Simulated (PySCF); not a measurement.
# What PBE and B3LYP cost for CH4F3PSi

CH4F3PSi (SMILES FC(F)(F)[SiH2]P) has 10 atoms, and is taken here as neutral and with spin multiplicity 1. An NMR calculation at the B3LYP/pcSseg-2 level (286 basis functions) needed 36 s in PySCF, on 1 thread of an Arm Neoverse V1.

Neighbour distances include: Si–P 2.26 Å, Si–C 1.94 Å, C–F 1.34 Å, P–H 1.43 Å. NMR calculations, run with PySCF 2.14.0 (with in-house routines). Settings: pcSseg-2 (286 functions); density fitting. Each run used 1 thread of an Arm Neoverse V1.

| Method | Mean C shielding (ppm) | Mean H shielding (ppm) | HOMO–LUMO gap (eV) | Wall time |
| --- | --- | --- | --- | --- |
| KT2 | 42.8 | 27.94 | 5.83 | 46 s |
| PBE | 34.7 | 27.92 | 5.83 | 45 s |
| B3LYP | 38.2 | 28.24 | 7.36 | 36 s |
| B97-2 | 46.0 | 28.21 | 7.55 | 37 s |
| PBE0 | 45.2 | 28.05 | 7.78 | 37 s |

On like hardware and at like settings, PBE0 took about 0.82 times as long as PBE. A ratio under one can come from fewer iterations or a quieter host.

Each time is the wall time of a single run on a shared host, where other jobs can slow it. Results belong to these settings; their convergence is not shown here.
